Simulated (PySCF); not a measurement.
# C6H6F2 at 2 levels of theory: results, times and hardware

C6H6F2 (SMILES C=CC(F)=C(F)C=C) has 14 atoms, and is taken here as neutral and with spin multiplicity 1. An NMR calculation at the PBE0/pcSseg-1 level (166 basis functions) took 19 s in PySCF, on 1 thread of an AMD EPYC 7B13 (Zen 3). Every run below took under five minutes.

Neighbour distances: C–F 1.35 Å, C–C 1.33 to 1.44 Å, C–H 1.08 Å. NMR calculations with field gradients and a triplet excitation, run with PySCF 2.14.0 (with in-house routines). Settings: density fitting. Hardware for each run: 1 thread of an AMD EPYC 7B13 (Zen 3).

| Method | Basis | Mean C shielding (ppm) | Mean H shielding (ppm) | HOMO–LUMO gap (eV) | Wall time |
| --- | --- | --- | --- | --- | --- |
| revPBE | Sadlej pVTZ (246 functions) | 61.2 | 26.06 | 3.01 | 77 s |
| PBE0 | pcSseg-1 (166 functions) | 50.3 | 25.63 | 4.80 | 19 s |

No cost ratio is given, since the runs differ in settings.

Each time is the wall time of a single run on a host shared with other jobs, which makes it rough. The results hold for the settings shown, and need not be converged.
